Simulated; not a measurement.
# The cost of calculations on C2H5GaO

C2H5GaO has 9 atoms, and is taken here with a charge of +1 and with spin multiplicity 2. A run at the PBE-QIDH/6-31G level (64 basis functions) needed 21 s, on 2 threads of an Arm Neoverse V2. Every run below took under a minute.

Neighbour distances include: Ga–O 1.79 Å, C–O 1.32 Å, C–C 1.31 Å, Ga–H 1.52 to 1.57 Å. The geometry need not be a minimum. Single point with forces, computed with an electronic-structure code. Settings: 6-31G (64 functions); unrestricted. PBE-QIDH (12 frozen orbitals) took 21 s on 2 threads of an Arm Neoverse V2. Result: energy −2077.65688 hartree.

Another geometry was used too. Neighbour distances include: Ga–O 1.89 Å, C–O 1.41 Å, C–C 1.40 Å, Ga–H 1.63 Å. The geometry need not be a minimum. Single point with forces, run with an electronic-structure code. Settings: def2-SVPD (141 functions); unrestricted. LDA took 7.0 s on 2 threads of an Arm Neoverse V2. Result: energy −2074.26664 hartree.

The PBE-QIDH/6-31G run was launched with `dft run in.yaml --threads 2 --pin off --events-out ev --progress --plain --max-ram 4352MiB`.

Each time is the wall time of a single run on a shared host, where other jobs can slow it. The times of the program are those of a development build of December 2026. Unless noted, its times include a search for a lower state from other starts. Results belong to these settings; their convergence is not shown here.
